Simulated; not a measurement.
# What r²SCAN and CCSD(T) cost for CH5AlSeSn

CH5AlSeSn (SMILES [CH3][AlH][Se]#[SnH]) has 9 atoms, and is taken here as neutral and with spin multiplicity 1. A run at the CCSD(T)/def2-SVP level (115 basis functions) finished in 25 s, on 2 threads of an Arm Neoverse V1. Every run below took under a minute.

Neighbour distances include: Sn–Se 2.58 Å, Al–Se 2.33 Å, Al–C 1.95 Å, Sn–H 1.79 Å. Single points, run with an electronic-structure code. Settings: core potential. Each one ran with 2 threads of an Arm Neoverse V1.
- PBE0 (def2-TZVPD, 238 functions; also forces): 15 s; energy −2899.04636 hartree, HOMO–LUMO gap 3.85 eV, dipole 1.44 D
- MP2 (def2-TZVPP, 241 functions; 19 frozen orbitals): 13 s; energy −2896.82649 hartree, correlation energy −0.83635 hartree
- CCSD(T) (def2-SVP, 115 functions; 19 frozen orbitals): 25 s; energy −2896.15269 hartree, correlation energy −0.59625 hartree

No ratio to PBE0/def2-TZVPD is drawn for MP2/def2-TZVPP or CCSD(T)/def2-SVP, since the runs differ in settings.

Another geometry was used too. Neighbour distances include: Sn–Se 2.55 Å, Al–Se 2.34 Å, Al–C 1.97 Å, Sn–H 1.83 Å. Single point, run with an electronic-structure code. Settings: def2-SVP (115 functions); no search from other starts; core potential. r²SCAN-D4 took 3.3 s on 2 threads of an Arm Neoverse V1. Result: energy −2899.08154 hartree.

The CCSD(T)/def2-SVP run was launched with `dft run input.yaml --threads 2 --pin off --max-ram 4350MiB --events-out events.jsonl --progress --plain --runs-dir runs`.

Each time is the wall time of a single run on a shared host, where other jobs can slow it. The times of the program are those of a development build of December 2026. Unless noted, its times include a search for a lower state from other starts. The results hold for the settings shown, and need not be converged.
